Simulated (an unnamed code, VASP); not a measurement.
# CuSi62: results and run times by method

The system is a supercell of composition CuSi62 with a charge of +1 per cell. A run at the r²SCAN level (63 atoms, 1×1×1 shifted k mesh) finished in 15 s in the unnamed code, on one NVIDIA H100 GPU and 2 threads of an AMD EPYC 7R13 (Zen 3).

Cell: 63 atoms, edges of 10.866 Å, angles of 90°, 20.36 Å³ per atom. Single point with forces, populations, fields on a grid and analysis of states, computed with the unnamed code. Settings: plane waves to 500 eV with PAW; a 1×1×1 shifted k mesh; no spin polarisation; symmetry off. r²SCAN took 15 s on one NVIDIA H100 GPU and 2 threads of an AMD EPYC 7R13 (Zen 3). Result: gap 0.36 eV, largest force 0.153 eV/Å.

Cell: 63 atoms, edges of 10.866 Å, angles of 90°, 20.36 Å³ per atom. Its atoms' positions may differ from those above. Single point with forces and stress, computed with VASP 6.6.1. Settings: plane waves to 520 eV with PAW (Cu, Si); a 1×1×1 shifted k mesh; no spin polarisation; symmetry off; PBEsol. Result: no gap, largest force 0.296 eV/Å.

The r²SCAN run was launched with `dft run in.yaml --threads 2 --pin off --max-ram 19000MiB --runs-dir r --events-out ev --progress --plain --backend cuda --devices 0, --max-vram 18GiB`.

Times are wall-clock times, each measured once on a shared host, where other jobs can slow it. Other jobs may have used the GPU too. The unnamed code was a development build of December 2026, and later builds may differ in speed. Gaps lie between the cell's highest filled and lowest empty level on the k mesh. The 1×1×1 mesh is coarse, and a denser one would cost more. Results belong to these settings; their convergence is not shown here.
